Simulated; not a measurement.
# Timings for Li7O3: PBE, PBE0 and more

Li7O3 has 10 atoms, and is taken here with a charge of +1 and with spin multiplicity 3, which need not be its ground state. A run at the PBE0-D4/def2-TZVP level (191 basis functions) took 19 s, on 4 threads of an Arm Neoverse V1. Every run below took under a minute.

Neighbour distances: Li–O 1.67 to 1.94 Å, Li–Li 2.23 to 3.09 Å. Single points, run with an electronic-structure code. Settings: def2-TZVP (191 functions); unrestricted; no search from other starts. Each run used 4 threads of an Arm Neoverse V1.
- PBE-D4 (started from an earlier run): 11 s; energy −278.14155 hartree
- r²SCAN-D4 (started from an earlier run): 32 s; energy −278.38255 hartree
- PBE0-D4: 19 s; energy −278.13472 hartree

No ratio to PBE-D4 is drawn for r²SCAN-D4 or PBE0-D4, because of different settings or a start from an earlier run.

The PBE0-D4 run was launched with `dft run in.yaml --threads 4 --pin off --events-out ev --progress --plain --max-ram 3916MiB`.

Each time is the wall time of a single run on a shared host, where other jobs can slow it. The times of the program are those of a development build of December 2026. Results belong to these settings; their convergence is not shown here.
